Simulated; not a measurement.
# How long does r²SCAN take for CH3Al2FGe?

CH3Al2FGe has 8 atoms, and is taken here as neutral and with spin multiplicity 1. A run at the r²SCAN-D4/def2-SVP level (111 basis functions) needed 2.1 s, on 2 threads of an Arm Neoverse V2.

Neighbour distances include: Al–Ge 2.49 Å, Ge–C 2.03 Å, Al–Al 2.60 Å, Al–F 1.67 Å. No bond of normal length joins CH2Al2FGe and H, which come within 1.98 Å. Single points, run with an electronic-structure code. Each run used 2 threads of an Arm Neoverse V2.

| Method | Basis | Energy (hartree) | Wall time | Notes |
| --- | --- | --- | --- | --- |
| r²SCAN-D4 | def2-SVP (111 functions) | −2701.00398 | 2.1 s | no search from other starts |
| HF | STO-3G (49 functions) | −2666.85810 | 0.24 s |  |

No ratio is drawn from the two times, since the runs differ in settings.

The r²SCAN-D4/def2-SVP run was launched with `dft run input.yaml --threads 2 --pin off --max-ram 4350MiB --events-out events.jsonl --progress --plain --runs-dir runs`.

Each time is the wall time of a single run on a host shared with other jobs, which makes it rough. The times of the program are those of a development build of December 2026. Unless noted, its times include a search for a lower state from other starts. The results hold for the settings shown, and need not be converged.
